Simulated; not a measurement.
# The cost of calculations on In16P16F

The system is a supercell of composition In16P16F with a charge of +1 per cell. A run at the HSE06 level (33 atoms, 1×1×1 shifted k mesh) finished in 83 s, on 8 threads of an Intel Xeon 6975P-C (Granite Rapids), building on an earlier run. Every run below took under five minutes.

Cell: 33 atoms, edges of 10.233 Å, angles of 109.5°, 25.00 Å³ per atom. Single points with forces, computed with an electronic-structure code. Settings: a 1×1×1 shifted k mesh; spin-polarised; total moment held. Each run used 8 threads of an Intel Xeon 6975P-C (Granite Rapids).

| Method | Basis | Gap (eV) | Largest force (eV/Å) | Net moment (μB) | Wall time | Notes |
| --- | --- | --- | --- | --- | --- | --- |
| PBE | PAW (an earlier set), 550 eV | 0.10 | 0.030 | 2.00 | 9.9 s |  |
| r²SCAN | PAW (an earlier set), 500 eV | 0.14 | 0.206 | 2.00 | 12 s |  |
| HSE06 | PAW (an earlier set), 420 eV | 0.43 | 0.265 | 2.00 | 83 s | started from an earlier run; also populations, field gradients and analysis of states |

No ratio to PBE is drawn for r²SCAN or HSE06, since the runs differ in settings. At one k point in this cell, the results of HSE06 may be off.

The HSE06 run was launched with `dft run input.yaml --threads 8 --pin off --max-ram 18841MiB --backend cpu --events-out ev --progress --plain --runs-dir out`.

Each time is the wall time of a single run on a shared host, where other jobs can slow it. The times of the program are those of a development build of December 2026. With spin, its times can include a search for a lower state. Gaps lie between the cell's highest filled and lowest empty level on the k mesh. The 1×1×1 mesh is coarse, and a denser one would cost more. Results belong to these settings; their convergence is not shown here.
